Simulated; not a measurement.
What PBE and full CI cost for InH3

InH3 has 4 atoms, and is taken here with a charge of +1 and with spin multiplicity 2. A run at the full CI/def2-SVP level (41 basis functions) finished in 5.5 s, on 1 thread of an Arm Neoverse V2. Every run below took under five minutes.

Neighbour distances: In–H 1.76 Å, H–H 0.77 Å. No bond of normal length joins InH and H2, which come within 2.40 Å. Single points, run with an electronic-structure code. Settings: core potential.

Method               Basis                      Energy (hartree)  Correlation energy (hartree)  Wall time  Hardware                         Notes
PBE                  def2-TZVPP (92 functions)  −191.59025        –                             3.5 s      1 thread, Intel Xeon at 2.5 GHz  unrestricted
r²SCAN               def2-TZVPP (92 functions)  −191.66375        –                             6.5 s      1 thread, Intel Xeon at 2.5 GHz  unrestricted
HF                   def2-TZVPP (92 functions)  −190.64957        –                             1.5 s      1 thread, Intel Xeon at 2.5 GHz  unrestricted
B3LYP                def2-TZVPP (92 functions)  −191.67194        –                             4.8 s      1 thread, Intel Xeon at 2.5 GHz  unrestricted
PBE0                 def2-TZVPP (92 functions)  −191.59056        –                             3.9 s      1 thread, Intel Xeon at 2.5 GHz  unrestricted
ωB97M-V              def2-TZVPP (92 functions)  −191.52419        –                             12 s       1 thread, Intel Xeon at 2.5 GHz  unrestricted
PBE-QIDH             def2-TZVPP (92 functions)  −191.30309        –                             4.8 s      1 thread, Intel Xeon at 2.5 GHz  9 frozen orbitals; unrestricted
MP2                  def2-SVPD (56 functions)   −190.72279        −0.08217                      3.2 s      1 thread, Intel Xeon at 2.5 GHz  4 frozen orbitals; unrestricted; also forces
RPA@PBE              def2-TZVPP (92 functions)  −190.79829        −0.17108                      4.6 s      1 thread, Intel Xeon at 2.5 GHz  9 frozen orbitals; unrestricted
FIC-NEVPT4(SD)(5,4)  def2-SVP (41 functions)    −190.70985        –                             2.6 s      1 thread, Intel Xeon at 2.5 GHz  frozen core; restricted open-shell
CCSD(T)              def2-TZVPP (92 functions)  −190.73376        −0.08418                      7.5 s      1 thread, Intel Xeon at 2.5 GHz  9 frozen orbitals; unrestricted
CCSDT                def2-SVP (41 functions)    −190.71423        −0.07423                      4.5 s      1 thread, Intel Xeon at 2.5 GHz  9 frozen orbitals; unrestricted
CCSDT(Q)             def2-TZVPP (92 functions)  −190.73403        −0.08445                      2.0 min    1 thread, Intel Xeon at 2.5 GHz  9 frozen orbitals; unrestricted
full CI              def2-SVP (41 functions)    −190.71351        –                             5.5 s      1 thread, Arm Neoverse V2        9 frozen orbitals; restricted open-shell

No ratio to PBE/def2-TZVPP is drawn for the higher levels, because of different hardware or settings or searches for a lower state. CCSDT(Q)/def2-TZVPP lies 0.27 millihartree below CCSD(T)/def2-TZVPP.

The full CI/def2-SVP run was launched with:
    dft run in.yaml --threads 1 --pin off --events-out ev --progress --plain --max-ram 2393MiB

Each time is the wall time of a single run on a shared host, where other jobs can slow it. The times of the program are those of a development build of December 2026. Unless noted, its times include a search for a lower state from other starts. Results belong to these settings; their convergence is not shown here.
